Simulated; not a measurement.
# How long does PBE0 take for CHBBrF?

CHBBrF (SMILES FB=CBr) has 5 atoms, and is taken here as neutral and with spin multiplicity 3, which need not be its ground state. A run at the PBE0/def2-TZVPD level (180 basis functions) needed 25 s, on 1 thread of an Intel Xeon at 2.5 GHz (Skylake/Cascade Lake). Every run below took under a minute.

Neighbour distances: C–Br 1.91 Å, B–F 1.28 Å, B–C 1.39 Å, C–H 1.09 Å. Single point, run with an electronic-structure code. Settings: def2-TZVPD (180 functions); unrestricted. PBE0 took 25 s on 1 thread of an Intel Xeon at 2.5 GHz (Skylake/Cascade Lake). Result: energy −2737.04566 hartree.

Another geometry was used too. Neighbour distances: C–Br 1.93 Å, B–F 1.28 Å, B–C 1.39 Å, C–H 1.07 Å. Single point, computed with an electronic-structure code. Settings: def2-SVP (79 functions); unrestricted; no search from other starts. r²SCAN-D4 took 6.0 s on 1 thread of an Intel Xeon at 2.5 GHz (Skylake/Cascade Lake). Result: energy −2736.93121 hartree.

The PBE0/def2-TZVPD run was launched with `dft run input.yaml --threads 1 --pin off --max-ram 2610MiB --events-out events.jsonl --progress --plain --runs-dir runs`.

Times are wall-clock times, each measured once on a shared host, where other jobs can slow it. The program was a development build of December 2026, and later builds may differ in speed. Unless noted, its times include a search for a lower state from other starts. The results hold for the settings shown, and need not be converged.
